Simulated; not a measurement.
# C6H7Ga at 3 levels of theory: results, times and hardware

C6H7Ga (SMILES C#CC#[C][Ga]([CH3])[CH3]) has 14 atoms, and is taken here as neutral and with spin multiplicity 1. A run at the CCSD(T)/def2-SVP level (151 basis functions) needed 31 s, on 4 threads of an Arm Neoverse V2. Every run below took under a minute.

Neighbour distances: Ga–C 1.93 to 1.96 Å, C–C 1.22 to 1.36 Å, C–H 1.07 to 1.10 Å. Single points, computed with an electronic-structure code. Hardware for each run: 4 threads of an Arm Neoverse V2.
- MP2 (def2-TZVPP, 332 functions; 15 frozen orbitals): 8.1 s; energy −2155.69101 hartree, correlation energy −1.18360 hartree
- CCSD(T) (def2-SVP, 151 functions; 15 frozen orbitals): 31 s; energy −2155.08113 hartree, correlation energy −1.08004 hartree

No ratio is drawn from the two times, since the runs differ in settings.

Another geometry was used too. Neighbour distances: Ga–C 1.98 to 2.03 Å, C–C 1.21 to 1.36 Å, C–H 1.05 to 1.09 Å. Single point, run with an electronic-structure code. Settings: def2-SVP (151 functions); no search from other starts. r²SCAN-D4 took 1.6 s on 4 threads of an Arm Neoverse V2. Result: energy −2157.01528 hartree.

The CCSD(T)/def2-SVP run was launched with `dft run input.yaml --threads 4 --pin off --max-ram 7830MiB --events-out events.jsonl --progress --plain --runs-dir runs`.

Times are wall-clock times, each measured once on a shared host, where other jobs can slow it. The program was a development build of December 2026, and later builds may differ in speed. Unless noted, its times include a search for a lower state from other starts. The results hold for the settings shown, and need not be converged.
